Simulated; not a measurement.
# CH6Sn at 3 levels of theory: results, times and hardware

CH6Sn has 8 atoms, and is taken here as neutral and with spin multiplicity 3, which need not be its ground state. A run at the PBE0-D4/def2-TZVP level (117 basis functions) took 1.6 s, on 4 threads of an Arm Neoverse V2. Every run below took under ten seconds.

Neighbour distances: Sn–C 2.16 Å, Sn–H 1.72 Å, C–H 1.10 Å. Single points, computed with an electronic-structure code. Settings: def2-TZVP (117 functions); unrestricted; no search from other starts; core potential. Each run used 4 threads of an Arm Neoverse V2.

| Method | Energy (hartree) | Wall time | Notes |
| --- | --- | --- | --- |
| PBE-D4 | −255.69815 | 1.1 s | started from an earlier run |
| r²SCAN-D4 | −255.81582 | 2.6 s | started from an earlier run |
| PBE0-D4 | −255.71411 | 1.6 s |  |

No ratio to PBE-D4 is drawn for r²SCAN-D4 or PBE0-D4, because of different settings or a start from an earlier run.

The PBE0-D4 run was launched with `dft run in.yaml --threads 4 --pin off --events-out ev --progress --plain --max-ram 3916MiB`.

Times are wall-clock times, each measured once on a host shared with other jobs, which makes it rough. The program was a development build of December 2026, and later builds may differ in speed. Results belong to these settings; their convergence is not shown here.
